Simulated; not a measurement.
Timings for C4H6Be: r²SCAN and PBE0

C4H6Be (SMILES [BeH][C]#CCC) has 11 atoms, and is taken here as neutral and with spin multiplicity 3, which need not be its ground state. A run at the PBE0/def2-TZVPD level (224 basis functions) finished in 29 s, on 2 threads of an Intel Xeon 6975P-C (Granite Rapids).

Neighbour distances: C–C 1.22 to 1.54 Å, Be–C 1.62 Å, C–H 1.09 to 1.10 Å, Be–H 1.32 Å. Single point, computed with an electronic-structure code. Settings: def2-TZVPD (224 functions); unrestricted. PBE0 took 29 s on 2 threads of an Intel Xeon 6975P-C (Granite Rapids). Result: energy −170.39036 hartree.

Another geometry was used too. Neighbour distances: C–C 1.21 to 1.53 Å, Be–C 1.66 Å, C–H 1.09 to 1.10 Å, Be–H 1.28 Å. Single point, computed with an electronic-structure code. Settings: def2-SVP (95 functions); unrestricted; no search from other starts. r²SCAN-D4 took 12 s on 2 threads of an Intel Xeon 6975P-C (Granite Rapids). Result: energy −170.31523 hartree.

The PBE0/def2-TZVPD run was launched with:
    dft run input.yaml --threads 2 --pin off --max-ram 4350MiB --events-out events.jsonl --progress --plain --runs-dir runs

Times are wall-clock times, each measured once on a host shared with other jobs, which makes it rough. The times of the program are those of a development build of December 2026. Unless noted, its times include a search for a lower state from other starts. Results belong to these settings; their convergence is not shown here.
